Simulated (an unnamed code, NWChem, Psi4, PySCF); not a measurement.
KI at 18 levels of theory: results, times and hardware

KI has 2 atoms, and is taken here with a charge of +1 and with spin multiplicity 2. A run at the full CI/STO-3G level (40 basis functions) took 37 s in the unnamed code, on 1 thread of an Arm Neoverse V1.

Neighbour distances: K–I 3.05 Å. Single points, computed with the unnamed code. Each one ran with 1 thread of an Arm Neoverse V1.

Method               Basis                       Energy (hartree)  Correlation energy (hartree)  Wall time  Notes
PBE                  def2-TZVPPD (95 functions)  −897.19641        –                             26 s       unrestricted; core potential
SVWN5                def2-TZVPPD (95 functions)  −895.27994        –                             14 s       unrestricted; core potential
r²SCAN               def2-TZVPPD (95 functions)  −897.51156        –                             76 s       unrestricted; core potential
HF                   def2-TZVPPD (95 functions)  −895.66098        –                             9.0 s      unrestricted; core potential
B3LYP                def2-TZVPPD (95 functions)  −897.53983        –                             24 s       unrestricted; core potential
HSE06                def2-TZVPPD (95 functions)  −897.26431        –                             23 s       unrestricted; core potential
PBE0                 def2-TZVPPD (95 functions)  −897.27413        –                             20 s       unrestricted; core potential
B2PLYP               def2-TZVPPD (95 functions)  −897.11771        –                             29 s       9 frozen orbitals; unrestricted; core potential
MP2                  def2-TZVPPD (95 functions)  −896.28569        −0.62471                      11 s       9 frozen orbitals; unrestricted; core potential
RPA@PBE              def2-TZVPPD (95 functions)  −896.47955        −0.83156                      46 s       9 frozen orbitals; unrestricted; core potential
FIC-NEVPT4(SD)(7,8)  def2-mTZVP (54 functions)   −895.74718        –                             12 s       restricted open-shell; core potential
CCSD(T)              def2-TZVPPD (95 functions)  −896.28418        −0.62320                      41 s       9 frozen orbitals; unrestricted; core potential
CCSDT                STO-3G (40 functions)       −7443.72881       −0.01559                      6.6 s      23 frozen orbitals; unrestricted
CCSDT(Q)             STO-3G (40 functions)       −7443.72879       −0.01557                      14 s       23 frozen orbitals; unrestricted
full CI              STO-3G (40 functions)       −7443.72878       –                             37 s       23 frozen orbitals; unrestricted

No ratio to PBE/def2-TZVPPD is drawn for the higher levels, because of different settings or searches for a lower state. MP2/def2-TZVPPD gives 100 % of the correlation energy of CCSD(T)/def2-TZVPPD.

The geometry is the same as above. Single points, computed with Psi4 1.11. Settings: def2-TZVPPD (95 functions); unrestricted; core potential.

Method   Energy (hartree)  Correlation energy (hartree)  Hardware                                             Notes
PBE      −897.19640        –                             1 thread, AMD EPYC 7R43 (Zen 3)                      also forces
r²SCAN   −897.51132        –                             1 thread, Intel Xeon Platinum 8259CL (Cascade Lake)
HF       −895.66098        –                             1 thread, Intel Xeon 6975P-C (Granite Rapids)        also forces
ωB97X-V  −897.33862        –                             1 thread, Intel Xeon Platinum 8259CL (Cascade Lake)
B2PLYP   −897.11771        –                             1 thread, AMD EPYC 7R43 (Zen 3)                      9 frozen orbitals; density fitting for correlation
MP2      −896.28569        −0.62471                      1 thread, Intel Xeon 6975P-C (Granite Rapids)        9 frozen orbitals
MP3      −896.26752        −0.60654                      1 thread, Intel Xeon Platinum 8259CL (Cascade Lake)  9 frozen orbitals
CCSD     −896.27490        −0.61392                      1 thread, AMD EPYC 7R43 (Zen 3)                      9 frozen orbitals

No ratio to PBE is drawn for the higher levels, since the runs differ in hardware or settings. MP2 gives 102 % of the correlation energy of CCSD.

The geometry is the same as above. Single points, computed with NWChem 7.3.0. Settings: def2-TZVPPD (95 functions); unrestricted; core potential. Each run used 1 thread of an Intel Xeon 6975P-C (Granite Rapids).

Method  Energy (hartree)  Correlation energy (hartree)  Notes
PBE     −897.19641        –
r²SCAN  −897.51156        –
HF      −895.66098        –
PBE0    −897.27413        –
B2PLYP  −897.11771        –                             9 frozen orbitals
MP2     −896.28569        −0.62471                      9 frozen orbitals

The geometry is the same as above. Single points, run with PySCF 2.14.0. Settings: unrestricted; core potential.

Method   Basis                       Energy (hartree)  Correlation energy (hartree)  Hardware                         Notes
PBE      def2-TZVPPD (95 functions)  −897.19641        –                             1 thread, Arm Neoverse V2
r²SCAN   def2-TZVPPD (95 functions)  −897.51156        –                             1 thread, Arm Neoverse V2
PBE0     def2-TZVPPD (95 functions)  −897.27413        –                             1 thread, Arm Neoverse V2
B2PLYP   def2-TZVPPD (95 functions)  −897.10622        –                             1 thread, Arm Neoverse V1        9 frozen orbitals
MP2      def2-TZVP (83 functions)    −896.27270        −0.62324                      1 thread, AMD EPYC 9R45 (Zen 5)  9 frozen orbitals
CCSD(T)  def2-TZVPPD (95 functions)  −896.27306        −0.62343                      1 thread, Arm Neoverse V2        9 frozen orbitals

The full CI/STO-3G run was launched with:
    dft run job.yaml --threads 1 --pin off --max-ram 2610MiB --events-out events.jsonl --progress --plain --runs-dir runs

Each time is the wall time of a single run on a shared host, where other jobs can slow it. The unnamed code was a development build of December 2026, and later builds may differ in speed. Unless noted, its times include a search for a lower state from other starts. Results belong to these settings; their convergence is not shown here.
